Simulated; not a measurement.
# What PBE and r²SCAN cost for Tl4Te

The system is a crystal of composition Tl4Te. A run at the r²SCAN level (5 atoms, 6×6×6 k mesh) needed 33 s, on 1 thread of an Arm Neoverse V1. Every run below took under five minutes.

Cell: 5 atoms, space group R-3m, edges of 6.979 Å, angles of 47.9°, 34.27 Å³ per atom. Single points with forces and stress, computed with an electronic-structure code. Settings: a 6×6×6 k mesh; no spin polarisation. Each one ran with 1 thread of an Arm Neoverse V1.

| Method | Basis | Gap (eV) | Pressure (GPa) | Largest force (eV/Å) | Wall time | Notes |
| --- | --- | --- | --- | --- | --- | --- |
| PBE | PAW, 420 eV | none | 0.0 | 0.003 | 76 s | also bands on a path, DOS, Bader charges and populations |
| r²SCAN | PAW, 500 eV | none | −0.8 | 0.062 | 33 s |  |

No cost ratio is given, since the runs differ in settings.

The r²SCAN run was launched with `dft run input.yaml --threads 1 --pin off --max-ram 2560MiB --backend cpu --events-out ev --progress --plain --runs-dir out`.

Times are wall-clock times, each measured once on a shared host, where other jobs can slow it. The times of the program are those of a development build of December 2026. Results belong to these settings; their convergence is not shown here.
